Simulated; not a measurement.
The cost of calculations on CAlBCl

CAlBCl (SMILES [Al][C]=BCl) has 4 atoms, and is taken here as neutral and with spin multiplicity 2. A run at the PBE0/def2-TZVPD level (163 basis functions) finished in 5.1 s, on 1 thread of an Arm Neoverse V2. Every run below took under ten seconds.

Neighbour distances: B–Cl 1.67 Å, Al–C 1.87 Å, B–C 1.38 Å. Single points, computed with an electronic-structure code. Settings: unrestricted. Each run used 1 thread of an Arm Neoverse V1.

Method     Basis                    Energy (hartree)  Wall time  Notes
r²SCAN-D4  def2-SVP (64 functions)  −765.13484        3.3 s      no search from other starts
HF         STO-3G (28 functions)    −755.23991        1.0 s

No ratio is drawn from the two times, since the runs differ in settings. ⟨S²⟩ of the unrestricted determinant reaches 1.01, against 0.75 for a pure spin state.

Another geometry was used too. Neighbour distances: B–Cl 1.65 Å, Al–C 1.84 Å, B–C 1.41 Å. Single point, computed with an electronic-structure code. Settings: def2-TZVPD (163 functions); unrestricted; no search from other starts. PBE0 took 5.1 s on 1 thread of an Arm Neoverse V2. Result: energy −765.18096 hartree.

The PBE0/def2-TZVPD run was launched with:
    dft run input.yaml --threads 1 --pin off --max-ram 2610MiB --events-out events.jsonl --progress --plain --runs-dir runs

Each time is the wall time of a single run on a host shared with other jobs, which makes it rough. The program was a development build of December 2026, and later builds may differ in speed. Unless noted, its times include a search for a lower state from other starts. The results hold for the settings shown, and need not be converged.
